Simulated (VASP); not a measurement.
# What LDA and r²SCAN cost for LiLu

The system is a crystal of composition LiLu. A run at the r²SCAN level (4 atoms, 4×4×4 k mesh) finished in 5.0 min in VASP, with 1 MPI rank on an Intel Xeon (Emerald Rapids). Every run below took under ten minutes.

Cell: 8 atoms, space group Imma, edges of 6.456, 6.456 and 6.119 Å, angles of 61.7°, 61.7° and 56.8°, 22.47 Å³ per atom. Single point with forces and stress, run with VASP 6.6.1. Settings: plane waves to 520 eV with PAW (Li_sv, Lu); a 5×5×5 k mesh; no spin polarisation. LDA took 8.2 min with 1 MPI rank on an Intel Xeon. Result: no gap.

Another cell: 4 atoms, space group P4/mmm, edges of 3.480, 5.235 and 5.235 Å, angles of 90°, 23.84 Å³ per atom. Single point with forces and stress, run with VASP 6.6.1. Settings: plane waves to 830 eV with PAW (Li_sv, Lu); a 4×4×4 k mesh; no spin polarisation. r²SCAN took 5.0 min with 1 MPI rank on an Intel Xeon (Emerald Rapids). Result: no gap, pressure 0.3 GPa.

The time of r²SCAN includes a first step with PBE, which took 68 s.

Each step of the r²SCAN run was launched with `mpirun -np 1 vasp_std > vasp.out`.

Each time is the wall time of a single run on a shared host, where other jobs can slow it. The 4×4×4 mesh is coarse, and a denser one would cost more. The results hold for the settings shown, and need not be converged.
